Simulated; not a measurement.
# The cost of calculations on GeSiHO

GeSiHO (SMILES [OH][Ge]#[Si-]) has 4 atoms, and is taken here with a charge of −1 and with spin multiplicity 1. A run at the r²SCAN-D4/def2-SVPD level (93 basis functions) took 1.1 s, on 2 threads of an Arm Neoverse V2. Every run below took under ten seconds.

Neighbour distances: Ge–Si 2.03 Å, Ge–O 1.66 Å, O–H 1.01 Å. Single points, computed with an electronic-structure code. Each run used 2 threads of an Arm Neoverse V2.
- r²SCAN-D4 (def2-SVPD, 93 functions; no search from other starts): 1.1 s; energy −2441.77288 hartree
- HF (STO-3G, 33 functions): 0.14 s; energy −2411.44452 hartree

No cost ratio is given, since the runs differ in settings.

The r²SCAN-D4/def2-SVPD run was launched with `dft run input.yaml --threads 2 --pin off --max-ram 4350MiB --events-out events.jsonl --progress --plain --runs-dir runs`.

Times are wall-clock times, each measured once on a shared host, where other jobs can slow it. The times of the program are those of a development build of December 2026. Unless noted, its times include a search for a lower state from other starts. The results hold for the settings shown, and need not be converged.
